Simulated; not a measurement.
# W36C5NH5: results and run times by method

The system is a slab of composition W36C5NH5. A run at the r²SCAN level (47 atoms, 4×4×1 k mesh) finished in 13 s, on one NVIDIA H100 GPU and 4 threads of an AMD EPYC 7R13 (Zen 3). Every run below took under five minutes.

Cell: 47 atoms, edges of 9.480, 8.210 and 23.203 Å, angles of 90°, 90° and 54.7°. Single points with forces, computed with an electronic-structure code. Settings: a 4×4×1 k mesh; no spin polarisation.
- PBE (plane waves to 420 eV with PAW): 2.0 min on 8 threads of an Arm Neoverse V2; no gap, largest force 0.619 eV/Å
- revPBE-D3(BJ) (plane waves to 420 eV with PAW): 2.0 min on 8 threads of an Arm Neoverse V2; no gap, largest force 0.536 eV/Å
- r²SCAN (plane waves to 500 eV with PAW): 13 s on one NVIDIA H100 GPU and 4 threads of an AMD EPYC 7R13 (Zen 3); no gap, largest force 0.715 eV/Å

No ratio to PBE is drawn for r²SCAN, since the runs differ in hardware and settings. The forces show that the atoms are well away from equilibrium.

Times are wall-clock times, each measured once on a shared host, where other jobs can slow it. Other jobs may have used the GPU too. The program was a development build of December 2026, and later builds may differ in speed. The results hold for the settings shown, and need not be converged.
